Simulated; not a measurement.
# C2H8AlFO at 12 levels of theory: results, times and hardware

C2H8AlFO has 13 atoms, and is taken here as neutral and with spin multiplicity 1. A run at the CCSD(T)/def2-TZVPP level (278 basis functions) needed 2.2 min, on 8 threads of an Intel Xeon at 2.5 GHz. Every run below took under five minutes.

Neighbour distances include: Al–F 1.66 Å, Al–O 1.69 Å, Al–C 1.93 Å, O–H 0.96 Å. No bond of normal length joins CH4AlFO and CH4, which come within 2.56 Å. Single points, run with an electronic-structure code. Each one ran with 8 threads of an Intel Xeon at 2.5 GHz.

| Method | Basis | Energy (hartree) | Correlation energy (hartree) | HOMO–LUMO gap (eV) | Wall time | Notes |
| --- | --- | --- | --- | --- | --- | --- |
| LDA | def2-TZVPP (278 functions) | −495.77569 | – | – | 1.8 s |  |
| PBE-D4 | def2-TZVPP (278 functions) | −498.36682 | – | – | 2.5 s |  |
| B97M-V | def2-TZVPP (278 functions) | −498.68246 | – | – | 8.1 s |  |
| r²SCAN-D4 | def2-TZVPP (278 functions) | −498.64413 | – | – | 3.9 s |  |
| HF | STO-3G (37 functions) | −490.44545 | – | – | 0.25 s |  |
| B3LYP-D4 | def2-TZVPP (278 functions) | −498.84595 | – | – | 3.4 s |  |
| PBE0-D4 | def2-TZVPP (278 functions) | −498.40692 | – | 8.80 | 3.6 s |  |
| ωB97M-V | def2-TZVPP (278 functions) | −498.67751 | – | – | 8.1 s |  |
| B2PLYP | def2-TZVPP (278 functions) | −498.50384 | – | – | 6.5 s | 9 frozen orbitals |
| MP2 | def2-QZVPP (538 functions) | −497.93497 | −1.02731 | – | 27 s | 9 frozen orbitals |
| RPA@PBE | def2-TZVPP (278 functions) | −498.37072 | −1.53912 | – | 6.5 s | 9 frozen orbitals |
| CCSD(T) | def2-TZVPP (278 functions) | −497.91051 | −1.02324 | – | 2.2 min | 9 frozen orbitals |

With matching settings and hardware, B2PLYP/def2-TZVPP took about 2.6 times as long as PBE-D4/def2-TZVPP, RPA@PBE/def2-TZVPP about 2.7 times and CCSD(T)/def2-TZVPP about 53 times. No ratio to PBE-D4/def2-TZVPP is drawn for MP2/def2-QZVPP, since the runs differ in settings.

The CCSD(T)/def2-TZVPP run was launched with `dft run in.yaml --threads 8 --pin off --events-out ev --progress --plain --max-ram 19148MiB`.

Times are wall-clock times, each measured once on a shared host, where other jobs can slow it. The times of the program are those of a development build of December 2026. Unless noted, its times include a search for a lower state from other starts. Results belong to these settings; their convergence is not shown here.
